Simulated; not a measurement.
# SiH3O: results and run times by method

SiH3O has 5 atoms, and is taken here with a charge of +1 and with spin multiplicity 1. A run at the r²SCAN-D4/def2-SVP level (47 basis functions) finished in 0.48 s, on 1 thread of an Intel Xeon 6975P-C (Granite Rapids).

Neighbour distances: Si–O 1.53 Å, O–H 0.96 Å. No bond of normal length joins SiHO, H and H, which come within 0.82 Å. Single points, computed with an electronic-structure code. Each one ran with 1 thread of an Intel Xeon 6975P-C (Granite Rapids).

| Method | Basis | Energy (hartree) | HOMO–LUMO gap (eV) | Wall time | Notes |
| --- | --- | --- | --- | --- | --- |
| r²SCAN-D4 | def2-SVP (47 functions) | −365.97777 | 5.62 | 0.48 s | no search from other starts |
| HF | STO-3G (17 functions) | −360.95261 | – | 0.06 s |  |

No cost ratio is given, since the runs differ in settings.

The r²SCAN-D4/def2-SVP run was launched with `dft run input.yaml --threads 1 --pin off --max-ram 2610MiB --events-out events.jsonl --progress --plain --runs-dir runs`.

Times are wall-clock times, each measured once on a shared host, where other jobs can slow it. The times of the program are those of a development build of December 2026. Unless noted, its times include a search for a lower state from other starts. Results belong to these settings; their convergence is not shown here.
